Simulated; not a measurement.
# The cost of calculations on Hf2N2O

The system is a crystal of composition Hf2N2O. A run at the HSE06 level (10 atoms, 4×4×4 k mesh) needed 1.9 min, on 4 threads of an AMD EPYC 9R45 (Zen 5).

Cell: 10 atoms, space group Cc, edges of 5.425, 5.425 and 5.834 Å, angles of 118.2°, 118.2° and 61°, 12.56 Å³ per atom. Single points with forces, stress and bands on a path, computed with an electronic-structure code. Settings: no spin polarisation. Each run used 4 threads of an AMD EPYC 9R45 (Zen 5).
- PBE (plane waves to 420 eV with PAW; 6×6×6 mesh): 8.8 s; gap 2.47 eV, pressure 4.1 GPa, largest force 0.056 eV/Å
- r²SCAN (plane waves to 500 eV with PAW; 6×6×6 mesh): 11 s; gap 2.85 eV, pressure 0.0 GPa, largest force 0.002 eV/Å
- HSE06 (plane waves to 420 eV with PAW; 4×4×4 mesh): 1.9 min; gap 3.63 eV, pressure 0.1 GPa, largest force 0.058 eV/Å
- PBE0 (plane waves to 420 eV with PAW; 4×4×4 mesh): 2.5 min; gap 4.36 eV, pressure 0.2 GPa, largest force 0.053 eV/Å

No ratio to PBE is drawn for r²SCAN, HSE06 or PBE0, since the runs differ in settings.

Starting cell: 10 atoms, space group Cc, edges of 5.441, 5.441 and 5.860 Å, angles of 118.3°, 118.3° and 61°, 12.68 Å³ per atom. Relaxations of cell and atoms, computed with an electronic-structure code. Settings: a 6×6×6 k mesh; no spin polarisation. Each run used 2 threads of an Intel Xeon at 2.7 GHz.
- PBE (plane waves to 420 eV with PAW): 6.7 min; relaxed volume 12.80 Å³/atom, gap 2.46 eV
- r²SCAN (plane waves to 500 eV with PAW): 5.7 min; relaxed volume 12.55 Å³/atom, gap 2.85 eV

No ratio is drawn from the two times, since the runs differ in settings.

The HSE06 run was launched with `dft run input.yaml --threads 4 --pin off --max-ram 6451MiB --backend cpu --events-out ev --progress --plain --runs-dir out`.

Times are wall-clock times, each measured once on a host shared with other jobs, which makes it rough. The times of the program are those of a development build of December 2026. Gaps are read on the k mesh, which can miss the band edges. The results hold for the settings shown, and need not be converged.
